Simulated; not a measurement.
# C3H4FNa at 2 levels of theory: results, times and hardware

C3H4FNa has 9 atoms, and is taken here as neutral and with spin multiplicity 1. A run at the r²SCAN-D4/def2-SVP level (91 basis functions) finished in 2.8 s, on 1 thread of an Intel Xeon Platinum 8259CL (Cascade Lake).

Neighbour distances include: Na–F 2.18 Å, Na–C 2.23 to 2.67 Å, C–F 1.42 Å, C–C 1.33 to 1.50 Å. Single points, run with an electronic-structure code. Hardware for each run: 1 thread of an Intel Xeon Platinum 8259CL (Cascade Lake).
- r²SCAN-D4 (def2-SVP, 91 functions; no search from other starts): 2.8 s; energy −378.43745 hartree
- HF (STO-3G, 33 functions): 0.30 s; energy −372.36381 hartree

No cost ratio is given, since the runs differ in settings.

The r²SCAN-D4/def2-SVP run was launched with `dft run input.yaml --threads 1 --pin off --max-ram 2610MiB --events-out events.jsonl --progress --plain --runs-dir runs`.

Times are wall-clock times, each measured once on a shared host, where other jobs can slow it. The program was a development build of December 2026, and later builds may differ in speed. Unless noted, its times include a search for a lower state from other starts. Results belong to these settings; their convergence is not shown here.
